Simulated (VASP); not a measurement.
# How long does HSE06 take for Mg9Zn7O16?

The system is a periodic cell of composition Mg9Zn7O16. A run at the HSE06 level (64 atoms, 1×1×1 k mesh) took 10 min in VASP, on one NVIDIA H100 GPU and 1 MPI rank on an AMD EPYC 7R13 (Zen 3).

Cell: 64 atoms, space group P1, edges of 8.475 Å, angles of 90°, 9.51 Å³ per atom. Single points with forces and stress, run with VASP 6.6.1. Settings: plane waves to 520 eV with PAW (Mg, O, Zn); no spin polarisation.

| Method | k mesh | Gap (eV) | Pressure (GPa) | Largest force (eV/Å) | Wall time | Hardware | Notes |
| --- | --- | --- | --- | --- | --- | --- | --- |
| PBEsol | 1×1×1 shifted | 3.45 | 0.2 | 0.084 | 21 min | 1 MPI rank, Intel Xeon Platinum 8375C (Ice Lake) | symmetry off; also fields on a grid |
| HSE06 | 1×1×1 | 4.03 | 0.0 | 0.160 | 10 min | 1 × NVIDIA H100 + 1 MPI rank, AMD EPYC 7R13 (Zen 3) | PRECFOCK = Fast |

No cost ratio is given, since the runs differ in hardware and settings. The time of HSE06 includes a first step with PBE, which took 1.8 min.

Each step of the HSE06 run was launched with `mpirun -np 1 vasp_gam > vasp.out`.

Each time is the wall time of a single run on a host shared with other jobs, which makes it rough. Other jobs may have used the GPU too. Gaps are read on the k mesh, which can miss the band edges. The 1×1×1 mesh is coarse, and a denser one would cost more. Results belong to these settings; their convergence is not shown here.
